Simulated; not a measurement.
# What PBE and MP2 cost for C3H10FHfNO

C3H10FHfNO has 17 atoms, and is taken here with a charge of +1 and with spin multiplicity 2. A run at the MP2/def2-QZVPP level (723 basis functions) needed 24 s, on one NVIDIA H100 GPU and 2 threads of an AMD EPYC 7R13 (Zen 3).

Neighbour distances include: Hf–F 1.93 Å, Hf–O 1.93 Å, Hf–N 2.02 Å, Hf–C 2.23 to 3.13 Å. Single points, run with an electronic-structure code. Settings: unrestricted; core potential. Hardware for each run: one NVIDIA H100 GPU and 2 threads of an AMD EPYC 7R13 (Zen 3).

| Method | Basis | Energy (hartree) | Correlation energy (hartree) | Wall time | Notes |
| --- | --- | --- | --- | --- | --- |
| PBE-D4 | def2-TZVPP (382 functions) | −397.84147 | – | 16 s |  |
| r²SCAN-D4 | def2-TZVPP (382 functions) | −398.06484 | – | 15 s |  |
| B3LYP-D4 | def2-TZVPP (382 functions) | −398.26130 | – | 17 s |  |
| PBE0-D4 | def2-TZVPP (382 functions) | −397.82002 | – | 12 s |  |
| ωB97M-V | def2-TZVPP (382 functions) | −397.98762 | – | 19 s |  |
| B2PLYP | def2-TZVPP (382 functions) | −397.84895 | – | 14 s | 6 frozen orbitals |
| MP2 | def2-TZVPP (382 functions) | −397.24084 | −1.51127 | 13 s | 6 frozen orbitals |
| MP2 | def2-QZVPP (723 functions) | −397.39546 | −1.64868 | 24 s | 6 frozen orbitals |

No ratio to PBE-D4/def2-TZVPP is drawn for the higher levels, because of different settings or searches for a lower state.

The MP2/def2-QZVPP run was launched with `dft run in.yaml --threads 2 --pin off --events-out ev --progress --plain --max-ram 22528MiB --backend cuda --devices 0, --max-vram 18GiB`.

Each time is the wall time of a single run on a host shared with other jobs, which makes it rough. Other jobs may have used the GPU too. The times of the program are those of a development build of December 2026. Unless noted, its times include a search for a lower state from other starts. Results belong to these settings; their convergence is not shown here.
